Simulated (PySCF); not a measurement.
# The cost of calculations on C5H8O3S

C5H8O3S (SMILES O=S(=O)(O)C12CCC1C2) has 17 atoms, and is taken here as neutral and with spin multiplicity 1. An NMR calculation at the PBE0/pcSseg-1 level (200 basis functions) finished in 45 s in PySCF, on 1 thread of an Arm Neoverse V1. Every run below took under a minute.

Neighbour distances include: S–O 1.42 to 1.62 Å, C–S 1.76 Å, C–C 1.49 to 1.55 Å, O–H 0.96 Å. NMR calculations, computed with PySCF 2.14.0 (with in-house routines). Settings: density fitting. Hardware for each run: 1 thread of an Arm Neoverse V1.
- LDA (3-21G, 101 functions): 14 s; mean C shielding 179.2 ppm, mean H shielding 30.55 ppm, HOMO–LUMO gap 6.75 eV
- PBE0 (pcSseg-1, 200 functions; also field gradients and fields on a grid): 45 s; mean C shielding 159.4 ppm, mean H shielding 29.56 ppm, HOMO–LUMO gap 9.14 eV
- mPW1PW91 (pcSseg-1, 200 functions): 32 s; mean C shielding 158.4 ppm, mean H shielding 29.61 ppm, HOMO–LUMO gap 9.14 eV

No ratio to LDA/3-21G is drawn for PBE0/pcSseg-1 or mPW1PW91/pcSseg-1, since the runs differ in settings.

Each time is the wall time of a single run on a host shared with other jobs, which makes it rough. Results belong to these settings; their convergence is not shown here.
